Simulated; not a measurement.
# The cost of calculations on LuPb2S3I

The system is a crystal of composition LuPb2S3I. A run at the r²SCAN level (7 atoms, 8×8×8 k mesh) took 2.0 min, on 1 thread of an Intel Xeon Platinum 8375C (Ice Lake). Every run below took under five minutes.

Starting cell: 7 atoms, space group Immm, edges of 7.510 Å, angles of 135.6°, 132.7° and 66.9°, 30.60 Å³ per atom. Relaxation of cell and atoms, run with an electronic-structure code. Settings: plane waves to 420 eV with PAW; an 8×8×8 k mesh; no spin polarisation. PBE took 4.3 min on 1 thread of an Intel Xeon Platinum 8375C (Ice Lake). Result: relaxed volume 30.79 Å³/atom, gap 1.44 eV.

Another cell: 7 atoms, space group Immm, edges of 7.528 Å, angles of 135.4°, 133° and 66.8°, 30.79 Å³ per atom. Single point with forces and stress, run with an electronic-structure code. Settings: plane waves to 500 eV with PAW; an 8×8×8 k mesh; no spin polarisation. r²SCAN took 2.0 min on 1 thread of an Intel Xeon Platinum 8375C (Ice Lake). Result: gap 1.74 eV, pressure −0.9 GPa, largest force 0.046 eV/Å.

The r²SCAN run was launched with `dft run input.yaml --threads 1 --pin off --max-ram 2560MiB --backend cpu --events-out ev --progress --plain --runs-dir out`.

Times are wall-clock times, each measured once on a host shared with other jobs, which makes it rough. The times of the program are those of a development build of December 2026. Gaps are read on the k mesh, which can miss the band edges. Results belong to these settings; their convergence is not shown here.
